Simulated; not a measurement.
Timings for C3H10AlB: HF and r²SCAN

C3H10AlB has 15 atoms, and is taken here as neutral and with spin multiplicity 1. A run at the r²SCAN-D4/def2-SVP level (124 basis functions) needed 2.3 s, on 2 threads of an Arm Neoverse V2. Every run below took under ten seconds.

Neighbour distances include: Al–C 2.14 Å, Al–B 2.20 Å, C–C 1.52 Å, B–C 1.51 Å. Single points, computed with an electronic-structure code. Each one ran with 2 threads of an Arm Neoverse V2.

Method     Basis                     Energy (hartree)  Wall time  Notes
r²SCAN-D4  def2-SVP (124 functions)  −387.26580        2.3 s      no search from other starts
HF         STO-3G (39 functions)     −381.40113        0.18 s

No ratio is drawn from the two times, since the runs differ in settings.

The r²SCAN-D4/def2-SVP run was launched with:
    dft run input.yaml --threads 2 --pin off --max-ram 4350MiB --events-out events.jsonl --progress --plain --runs-dir runs

Each time is the wall time of a single run on a host shared with other jobs, which makes it rough. The times of the program are those of a development build of December 2026. Unless noted, its times include a search for a lower state from other starts. The results hold for the settings shown, and need not be converged.
